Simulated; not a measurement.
Timings for SiPHF: PBE, CCSDT(Q) and more

SiPHF has 4 atoms, and is taken here as neutral and with spin multiplicity 2. A run at the CCSDT(Q)/cc-pVDZ level (55 basis functions) took 32 s, on one NVIDIA H100 GPU and 2 threads of an AMD EPYC 7R13 (Zen 3). Every run below took under a minute.

Neighbour distances: Si–P 2.08 Å, P–F 1.59 Å, P–H 1.41 Å. Single points, computed with an electronic-structure code. Settings: cc-pVDZ (55 functions); unrestricted.

Method    Energy (hartree)  Correlation energy (hartree)  Wall time  Hardware                                            Notes
PBE       −730.82491        –                             2.2 s      1 thread, AMD EPYC 7R13 (Zen 3)
r²SCAN    −731.12816        –                             3.8 s      1 thread, AMD EPYC 7R13 (Zen 3)
HF        −729.62731        –                             1.5 s      1 thread, AMD EPYC 7R13 (Zen 3)
B3LYP     −731.25476        –                             2.0 s      1 thread, AMD EPYC 7R13 (Zen 3)
PBE0      −730.87605        –                             1.9 s      1 thread, AMD EPYC 7R13 (Zen 3)
ωB97M-V   −731.15451        –                             7.5 s      1 thread, AMD EPYC 7R13 (Zen 3)
B2PLYP    −730.88765        –                             2.8 s      1 thread, AMD EPYC 7R13 (Zen 3)                     11 frozen orbitals
RPA@PBE   −730.20919        −0.61781                      3.4 s      1 thread, AMD EPYC 7R13 (Zen 3)                     11 frozen orbitals
CCSD(T)   −730.04336        −0.41605                      7.5 s      1 thread, AMD EPYC 7R13 (Zen 3)                     11 frozen orbitals
CCSDT(Q)  −730.04638        −0.41906                      32 s       1 × NVIDIA H100 + 2 threads, AMD EPYC 7R13 (Zen 3)  11 frozen orbitals

No ratio to PBE is drawn for the higher levels, because of different hardware or searches for a lower state. CCSDT(Q) lies 3.02 millihartree below CCSD(T).

The CCSDT(Q) run was launched with:
    dft run in.yaml --threads 2 --pin off --events-out ev --progress --plain --max-ram 24576MiB --backend cuda --devices 0, --max-vram 18GiB

Each time is the wall time of a single run on a shared host, where other jobs can slow it. Other jobs may have used the GPU too. The program was a development build of December 2026, and later builds may differ in speed. Unless noted, its times include a search for a lower state from other starts. Results belong to these settings; their convergence is not shown here.
